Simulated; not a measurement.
The cost of calculations on BeAl35N36

The system is a supercell of composition BeAl35N36 with a charge of +1 per cell. A run at the HSE06 level (72 atoms, 1×1×1 shifted k mesh) finished in 57 s, on 8 threads of an Intel Xeon 6975P-C (Granite Rapids), building on an earlier run.

Cell: 72 atoms, edges of 9.389, 9.389 and 10.035 Å, angles of 90°, 90° and 120°, 10.64 Å³ per atom. Single points with forces, run with an electronic-structure code. Settings: no spin polarisation. Each run used 8 threads of an Intel Xeon 6975P-C (Granite Rapids).

Method  Basis                         k mesh         Gap (eV)  Largest force (eV/Å)  Wall time  Notes
PBE     PAW (an earlier set), 420 eV  2×2×2 shifted  0.12      0.119                 11 s       started from an earlier run; also populations and analysis of states
r²SCAN  PAW (an earlier set), 500 eV  1×1×1 shifted  0.18      0.182                 8.7 s
HSE06   PAW (an earlier set), 420 eV  1×1×1 shifted  0.49      0.479                 57 s       started from an earlier run; also populations and analysis of states

No ratio to PBE is drawn for r²SCAN or HSE06, since the runs differ in settings. At one k point in this cell, the results of HSE06 may be off.

The HSE06 run was launched with:
    dft run input.yaml --threads 8 --pin off --max-ram 19783MiB --backend cpu --events-out ev --progress --plain --runs-dir out

Times are wall-clock times, each measured once on a shared host, where other jobs can slow it. The program was a development build of December 2026, and later builds may differ in speed. Gaps lie between the cell's highest filled and lowest empty level on the k mesh. The 1×1×1 mesh is coarse, and a denser one would cost more. Results belong to these settings; their convergence is not shown here.
